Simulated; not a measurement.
# The cost of calculations on C5H9BF2

C5H9BF2 (SMILES CCC=CCB(F)F) has 17 atoms, and is taken here as neutral and with spin multiplicity 1. A run at the CCSD(T)/def2-SVP level (157 basis functions) finished in 56 s, on 4 threads of an Arm Neoverse V2.

Neighbour distances: B–F 1.33 Å, C–C 1.35 to 1.53 Å, B–C 1.56 Å, C–H 1.10 to 1.11 Å. Single points, computed with an electronic-structure code. Hardware for each run: 4 threads of an Arm Neoverse V2.
- MP2 (def2-TZVPP, 374 functions; 8 frozen orbitals): 11 s; energy −419.86664 hartree, correlation energy −1.43403 hartree
- CCSD(T) (def2-SVP, 157 functions; 8 frozen orbitals): 56 s; energy −419.18739 hartree, correlation energy −1.24310 hartree

No cost ratio is given, since the runs differ in settings.

Another geometry was used too. Neighbour distances: B–F 1.32 Å, C–C 1.32 to 1.53 Å, B–C 1.58 Å, C–H 1.08 to 1.09 Å. Single point, computed with an electronic-structure code. Settings: def2-SVP (157 functions); no search from other starts. r²SCAN-D4 took 1.9 s on 4 threads of an Arm Neoverse V2. Result: energy −420.06008 hartree.

The CCSD(T)/def2-SVP run was launched with `dft run input.yaml --threads 4 --pin off --max-ram 7830MiB --events-out events.jsonl --progress --plain --runs-dir runs`.

Each time is the wall time of a single run on a shared host, where other jobs can slow it. The program was a development build of December 2026, and later builds may differ in speed. Unless noted, its times include a search for a lower state from other starts. The results hold for the settings shown, and need not be converged.
